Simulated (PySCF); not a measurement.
Timings for C5H7FO3: revPBE, HSE06 and more

C5H7FO3 (SMILES COC(F)=COC(C)=O) has 16 atoms, and is taken here as neutral and with spin multiplicity 1. An NMR calculation at the HSE06/pcSseg-1 level (188 basis functions) took 59 s in PySCF, on 1 thread of an Arm Neoverse V1. Every run below took under five minutes.

Neighbour distances: C–F 1.36 Å, C–O 1.20 to 1.43 Å, C–C 1.33 to 1.50 Å, C–H 1.08 to 1.09 Å. NMR calculations, computed with PySCF 2.14.0 (with in-house routines). Settings: density fitting. Each one ran with 1 thread of an Arm Neoverse V1.

Method  Basis                     Mean C shielding (ppm)  Mean H shielding (ppm)  HOMO–LUMO gap (eV)  Wall time  Notes
revPBE  pcSseg-1 (188 functions)  79.6                    28.31                   4.49                44 s       also field gradients and a triplet excitation
HSE06   pcSseg-1 (188 functions)  80.2                    28.24                   6.02                59 s       also field gradients
PBE0    pcSseg-1 (188 functions)  81.1                    28.24                   6.81                38 s       also field gradients and fields on a grid
ωB97X   IGLO-II (240 functions)   86.5                    28.86                   11.42               56 s

No ratio to revPBE/pcSseg-1 is drawn for HSE06/pcSseg-1, PBE0/pcSseg-1 or ωB97X/IGLO-II, since the runs differ in settings.

Times are wall-clock times, each measured once on a host shared with other jobs, which makes it rough. The results hold for the settings shown, and need not be converged.
